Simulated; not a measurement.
# Timings for Bi2Te2Se: PBEsol and r²SCAN

The system is a crystal of composition Bi2Te2Se. A relaxation of cell and atoms at the r²SCAN+rVV10 level (5 atoms, 6×6×6 k mesh) needed 11 min, on 2 threads of an Intel Xeon at 2.5 GHz (Skylake/Cascade Lake).

Starting cell: 5 atoms, space group Immm, edges of 6.231 Å, angles of 139.5°, 88.2° and 105.7°, 29.03 Å³ per atom. Relaxation of cell and atoms, run with an electronic-structure code. Settings: plane waves to 500 eV with PAW; a 6×6×6 k mesh; no spin polarisation. r²SCAN+rVV10 took 11 min on 2 threads of an Intel Xeon at 2.5 GHz (Skylake/Cascade Lake). Result: relaxed volume 30.42 Å³/atom, no gap.

Starting cell: 5 atoms, space group Immm, edges of 6.903 Å, angles of 145.7°, 108.5° and 81.7°, 34.25 Å³ per atom. Relaxation of cell and atoms, computed with an electronic-structure code. Settings: plane waves to 420 eV with PAW; a 6×6×6 k mesh; no spin polarisation. PBEsol took 6.2 min on 2 threads of an Intel Xeon at 2.5 GHz (Skylake/Cascade Lake). Result: relaxed volume 29.03 Å³/atom, no gap.

The r²SCAN+rVV10 run was launched with `dft run input.yaml --threads 2 --pin off --max-ram 2211MiB --backend cpu --events-out ev --progress --plain --runs-dir out`.

Each time is the wall time of a single run on a host shared with other jobs, which makes it rough. The program was a development build of December 2026, and later builds may differ in speed. The results hold for the settings shown, and need not be converged.
